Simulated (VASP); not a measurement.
Timings for BeZn2Te3: PBE, r²SCAN and more

The system is a crystal of composition BeZn2Te3. A run at the r²SCAN level (6 atoms, 6×6×4 k mesh) took 8.0 min in VASP, with 1 MPI rank on an Intel Xeon.

Cell: 6 atoms, space group P3m1, edges of 4.251, 4.251 and 10.434 Å, angles of 90°, 90° and 120°, 27.21 Å³ per atom. Single points with forces and stress, computed with VASP 6.6.1. Settings: a 6×6×4 k mesh; no spin polarisation. Each one ran with 1 MPI rank on an Intel Xeon.

Method  Basis                     Gap (eV)  Pressure (GPa)  Largest force (eV/Å)  Wall time  Notes
LDA     PAW (Be, Te, Zn), 600 eV  1.43      −3.7            0.155                 2.1 min    also fields on a grid
PBE     PAW (Be, Te, Zn), 600 eV  1.61      0.1             0.008                 2.4 min
r²SCAN  PAW (Be, Te, Zn), 660 eV  2.17      −1.1            0.151                 8.0 min    also fields on a grid

No ratio to PBE is drawn for r²SCAN, since the runs differ in settings. The time of r²SCAN includes a first step with PBE, which took 2.5 min.

Each step of the r²SCAN run was launched with:
    mpirun -np 1 vasp_std > vasp.out

Times are wall-clock times, each measured once on a shared host, where other jobs can slow it. Gaps are read on the k mesh, which can miss the band edges. The results hold for the settings shown, and need not be converged.
